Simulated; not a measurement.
# CH2LiS: results and run times by method

CH2LiS has 5 atoms, and is taken here as neutral and with spin multiplicity 2. A run at the CCSD(T)/def2-TZVPP level (120 basis functions) finished in 26 s, on 2 threads of an Arm Neoverse V1. Every run below took under a minute.

Neighbour distances: C–S 1.61 Å, Li–C 1.82 Å, S–H 1.40 Å. Single points, computed with an electronic-structure code. Settings: def2-TZVPP (120 functions); unrestricted. Each run used 2 threads of an Arm Neoverse V1.

| Method | Energy (hartree) | Correlation energy (hartree) | Wall time | Notes |
| --- | --- | --- | --- | --- |
| PBE-D4 | −444.64054 | – | 3.5 s |  |
| r²SCAN-D4 | −444.82939 | – | 7.0 s |  |
| B3LYP-D4 | −444.91369 | – | 5.5 s |  |
| PBE0-D4 | −444.67490 | – | 2.9 s |  |
| ωB97M-V | −444.82278 | – | 13 s |  |
| CCSD(T) | −444.29454 | −0.42817 | 26 s | 6 frozen orbitals |

No ratio to PBE-D4 is drawn for the higher levels, because of different settings or searches for a lower state.

The CCSD(T) run was launched with `dft run in.yaml --threads 2 --pin off --events-out ev --progress --plain --max-ram 4352MiB`.

Each time is the wall time of a single run on a shared host, where other jobs can slow it. The program was a development build of December 2026, and later builds may differ in speed. Unless noted, its times include a search for a lower state from other starts. The results hold for the settings shown, and need not be converged.
